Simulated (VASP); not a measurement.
# Timings for MgSn6N: PBE and r²SCAN

The system is a crystal of composition MgSn6N. A run at the r²SCAN level (8 atoms, 6×6×6 k mesh) needed 33 min in VASP, with 1 MPI rank on an AMD EPYC (Zen 5).

Cell: 8 atoms, space group P312, edges of 7.051, 7.051 and 4.809 Å, angles of 90°, 90° and 120°, 25.88 Å³ per atom. Single points with forces and stress, computed with VASP 6.6.1. Settings: a 6×6×6 k mesh; no spin polarisation.
- PBE (plane waves to 520 eV with PAW (Mg, N, Sn_d)): 4.5 min with 1 MPI rank on an AMD EPYC 9R45 (Zen 5); no gap, pressure 0.0 GPa, largest force 0.008 eV/Å
- r²SCAN (plane waves to 660 eV with PAW (Mg, N, Sn_d)): 33 min with 1 MPI rank on an AMD EPYC (Zen 5); no gap, pressure −1.4 GPa, largest force 0.196 eV/Å

No ratio is drawn from the two times, since the runs differ in hardware and settings. The time of r²SCAN includes a first step with PBE, which took 7.7 min.

Each step of the r²SCAN run was launched with `mpirun -np 1 vasp_std > vasp.out`.

Times are wall-clock times, each measured once on a shared host, where other jobs can slow it. Results belong to these settings; their convergence is not shown here.
